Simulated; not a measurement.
# Timings for ZrBrCl3: PBE, r²SCAN and more

The system is a crystal of composition ZrBrCl3. A run at the r²SCAN level (5 atoms, 6×6×6 k mesh) finished in 78 s, on 1 thread of an Intel Xeon Platinum 8375C (Ice Lake), building on an earlier run.

Cell: 5 atoms, space group R3m, edges of 6.872 Å, angles of 108.4°, 51.83 Å³ per atom. Single points, computed with an electronic-structure code. Settings: no spin polarisation. Each one ran with 1 thread of an Intel Xeon Platinum 8375C (Ice Lake).

| Method | Basis | k mesh | Gap (eV) | Pressure (GPa) | Largest force (eV/Å) | Wall time | Notes |
| --- | --- | --- | --- | --- | --- | --- | --- |
| PBE | PAW, 420 eV | 3×3×3 | 4.19 | 0.0 | 0.007 | 4.2 s | also forces and stress |
| PBEsol | PAW, 420 eV | 6×6×6 | 4.07 | −0.6 | 0.293 | 3.0 min | also forces, stress, bands on a path, DOS, Bader charges and populations |
| r²SCAN | PAW, 500 eV | 6×6×6 | 4.55 | – | – | 78 s | started from an earlier run; also analysis of states |

No ratio to PBE is drawn for r²SCAN, since the runs differ in settings.

The r²SCAN run was launched with `dft run input.yaml --threads 1 --pin off --max-ram 3072MiB --backend cpu --events-out ev --progress --plain --runs-dir out`.

Times are wall-clock times, each measured once on a shared host, where other jobs can slow it. The program was a development build of December 2026, and later builds may differ in speed. Gaps are read on the k mesh, which can miss the band edges. Results belong to these settings; their convergence is not shown here.
